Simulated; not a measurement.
# Timings for Nb3Se6: PBE and r²SCAN

Nb3Se6 has 9 atoms, and is taken here as neutral and with spin multiplicity 2. A run at the r²SCAN-D4/def2-SVP level (285 basis functions) needed 23 s, on 4 threads of an AMD EPYC 9R45 (Zen 5), building on an earlier run.

Neighbour distances: Nb–Nb 2.56 to 2.86 Å, Nb–Se 2.32 to 2.68 Å. Single points, run with an electronic-structure code. Settings: def2-SVP (285 functions); unrestricted; no search from other starts; core potential; started from an earlier run. Each one ran with 4 threads of an AMD EPYC 9R45 (Zen 5).
- PBE-D4 (also forces): 6.5 s; energy −14576.90527 hartree, dipole 6.53 D
- r²SCAN-D4: 23 s; energy −14579.02593 hartree

No cost ratio is given, since the runs differ in settings.

The r²SCAN-D4 run was launched with `dft run in.yaml --threads 4 --pin off --events-out ev --progress --plain --max-ram 6963MiB`.

Each time is the wall time of a single run on a shared host, where other jobs can slow it. The times of the program are those of a development build of December 2026. The results hold for the settings shown, and need not be converged.
